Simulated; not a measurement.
Timings for C5H4ClF5O2Ti: BLYP, CCSD(T) and more

C5H4ClF5O2Ti (SMILES CC1=CC(C(F)(F)F)=[O+][Ti-]([F])([F])([Cl])[O]1) has 18 atoms, and is taken here as neutral and with spin multiplicity 1. A run at the CCSD(T)/def2-TZVPP level (534 basis functions) took 91 s, on one NVIDIA H100 GPU and 11 threads of an AMD EPYC 7R13 (Zen 3). Every run below took under five minutes.

Neighbour distances include: Ti–Cl 2.19 Å, Ti–F 1.75 Å, Ti–O 1.95 to 2.04 Å, C–F 1.33 Å. Single points, run with an electronic-structure code. Each one ran with one NVIDIA H100 GPU and 11 threads of an AMD EPYC 7R13 (Zen 3).

Method      Basis                       Energy (hartree)  Correlation energy (hartree)  HOMO–LUMO gap (eV)  Dipole (D)  Wall time  Notes
BLYP-D4     def2-TZVPP (534 functions)  −2152.91078       –                             3.26                –           1.9 s
revPBE-D4   def2-TZVPP (534 functions)  −2152.56161       –                             3.30                –           2.0 s
B97M-V      def2-TZVPP (534 functions)  −2152.41909       –                             3.64                –           2.8 s
r²SCAN-D4   def2-TZVPP (534 functions)  −2152.54032       –                             3.60                5.96        2.5 s      also forces
HSE06-D4    def2-TZVPP (534 functions)  −2151.69852       –                             4.47                –           2.4 s
PBE0-D4     def2-TZVPP (534 functions)  −2151.75191       –                             5.25                –           2.4 s
r²SCANh-D4  def2-TZVPP (534 functions)  −2152.46943       –                             4.34                –           2.4 s
PBE-QIDH    def2-TZVPP (534 functions)  −2151.42041       –                             –                   –           3.2 s      22 frozen orbitals
MP2         def2-QZVPP (967 functions)  −2150.58018       −3.36604                      –                   –           5.5 s      22 frozen orbitals
RPA@PBE     def2-TZVPP (534 functions)  −2151.65444       −4.75409                      –                   –           4.7 s      22 frozen orbitals
CCSD(T)     def2-TZVPP (534 functions)  −2150.41519       −3.26541                      –                   –           91 s       22 frozen orbitals

No ratio to BLYP-D4/def2-TZVPP is drawn for the higher levels, because of different settings or a GPU on a shared host.

The CCSD(T)/def2-TZVPP run was launched with:
    dft run in.yaml --threads 11 --pin off --events-out ev --progress --plain --max-ram 120832MiB --backend cuda --devices 0, --max-vram 75GiB

Each time is the wall time of a single run on a host shared with other jobs, which makes it rough. The program was a development build of December 2026, and later builds may differ in speed. Unless noted, its times include a search for a lower state from other starts. Results belong to these settings; their convergence is not shown here.
